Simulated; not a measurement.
# The cost of calculations on Nb3S7

Nb3S7 has 10 atoms, and is taken here with a charge of −1 and with spin multiplicity 1. A run at the RPA@PBE/def2-SVPD level (291 basis functions) finished in 37 s, on 4 threads of an Arm Neoverse V1, building on an earlier run. Every run below took under a minute.

Neighbour distances: Nb–Nb 2.81 to 3.47 Å, Nb–S 2.20 to 2.59 Å. Single points, computed with an electronic-structure code. Settings: no search from other starts. Each run used 4 threads of an Arm Neoverse V1.
- PBE-D4 (def2-SVPD, 291 functions; core potential; started from an earlier run): 15 s; energy −2957.01436 hartree, HOMO–LUMO gap 1.05 eV
- r²SCAN-D4 (def2-TZVPD, 442 functions; core potential; started from an earlier run): 56 s; energy −2958.98194 hartree, HOMO–LUMO gap 1.29 eV
- HF (STO-3G, 144 functions): 9.0 s; energy −13900.91475 hartree, HOMO–LUMO gap 8.31 eV
- PBE0-D4 (def2-SVPD, 291 functions; core potential; started from an earlier run): 31 s; energy −2957.08516 hartree, HOMO–LUMO gap 2.64 eV
- MP2 (def2-SVPD, 291 functions; 35 frozen orbitals; core potential; started from an earlier run): 32 s; energy −2953.58275 hartree, correlation energy −2.13202 hartree
- RPA@PBE (def2-SVPD, 291 functions; 35 frozen orbitals; core potential; started from an earlier run): 37 s; energy −2954.30766 hartree, correlation energy −3.02337 hartree

No ratio to PBE-D4/def2-SVPD is drawn for the higher levels, because of different settings or a start from an earlier run.

The RPA@PBE/def2-SVPD run was launched with `dft run in.yaml --threads 4 --pin off --events-out ev --progress --plain --max-ram 6963MiB`.

Times are wall-clock times, each measured once on a shared host, where other jobs can slow it. The program was a development build of December 2026, and later builds may differ in speed. The results hold for the settings shown, and need not be converged.
